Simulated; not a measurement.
# How long does HSE06 take for Pb33S31?

The system is a supercell of composition Pb33S31 with a charge of +3 per cell. A run at the HSE06 level (64 atoms, 1×1×1 shifted k mesh) took 67 s, on one NVIDIA GB200 GPU and 8 threads of an Arm Neoverse V2.

Cell: 64 atoms, edges of 11.800 Å, angles of 90°, 25.67 Å³ per atom. Single point with forces, populations and analysis of states, computed with an electronic-structure code. Settings: plane waves to 420 eV with PAW; a 1×1×1 shifted k mesh; spin-polarised; symmetry off. HSE06 took 67 s on one NVIDIA GB200 GPU and 8 threads of an Arm Neoverse V2. Result: largest force 0.128 eV/Å.

At one k point in this cell, the results of HSE06 may be off.

Starting cell: 64 atoms, edges of 11.800 Å, angles of 90°, 25.67 Å³ per atom. Its atoms' positions may differ from those above. Relaxation of the atoms, run with an electronic-structure code. Further output: populations. Settings: plane waves to 420 eV with PAW; a 1×1×1 shifted k mesh; spin-polarised; symmetry off. PBEsol took 7.0 s on one NVIDIA GB200 GPU and 8 threads of an Arm Neoverse V2. Result: gap 0.08 eV, net moment 1.00 μB.

The HSE06 run was launched with `dft run in.yaml --threads 8 --pin off --max-ram 118750MiB --runs-dir r --events-out ev --progress --plain --backend cuda --devices 0, --max-vram 170GiB`.

Each time is the wall time of a single run on a shared host, where other jobs can slow it. Other jobs may have used the GPU too. The program was a development build of December 2026, and later builds may differ in speed. With spin, its times can include a search for a lower state. Gaps lie between the cell's highest filled and lowest empty level on the k mesh. Results belong to these settings; their convergence is not shown here.
